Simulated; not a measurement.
# Zn3SeF4: results and run times by method

Zn3SeF4 has 8 atoms, and is taken here as neutral and with spin multiplicity 1. A run at the RPA@PBE/def2-TZVP level (316 basis functions) took 9.5 s, on 4 threads of an Intel Xeon 6975P-C (Granite Rapids), building on an earlier run. Every run below took under a minute.

Neighbour distances: Zn–Se 2.39 to 2.41 Å, Zn–Zn 2.78 Å, Zn–F 1.75 to 2.02 Å. Single points, run with an electronic-structure code. Settings: def2-TZVP (316 functions); no search from other starts; started from an earlier run. Each one ran with 4 threads of an Intel Xeon 6975P-C (Granite Rapids).

| Method | Energy (hartree) | Correlation energy (hartree) | HOMO–LUMO gap (eV) | Dipole (D) | Wall time | Notes |
| --- | --- | --- | --- | --- | --- | --- |
| PBE-D4 | −8138.02078 | – | 3.64 | – | 2.7 s |  |
| revPBE-D4 | −8138.85724 | – | 3.68 | – | 2.7 s |  |
| r²SCAN-D4 | −8139.34812 | – | 4.20 | – | 5.5 s |  |
| B3LYP-D4 | −8139.74098 | – | 5.14 | – | 8.5 s |  |
| PBE0-D4 | −8138.14756 | – | 5.74 | 5.67 | 14 s | also forces |
| ωB97X-V | −8138.68992 | – | 9.85 | – | 15 s |  |
| MP2 | −8133.97577 | −2.52591 | – | – | 10 s | 40 frozen orbitals |
| RPA@PBE | −8134.67795 | −3.43514 | – | – | 9.5 s | 40 frozen orbitals |

No ratio to PBE-D4 is drawn for the higher levels, because of different settings or a start from an earlier run.

The RPA@PBE run was launched with `dft run in.yaml --threads 4 --pin off --events-out ev --progress --plain --max-ram 8704MiB`.

Each time is the wall time of a single run on a host shared with other jobs, which makes it rough. The program was a development build of December 2026, and later builds may differ in speed. The results hold for the settings shown, and need not be converged.
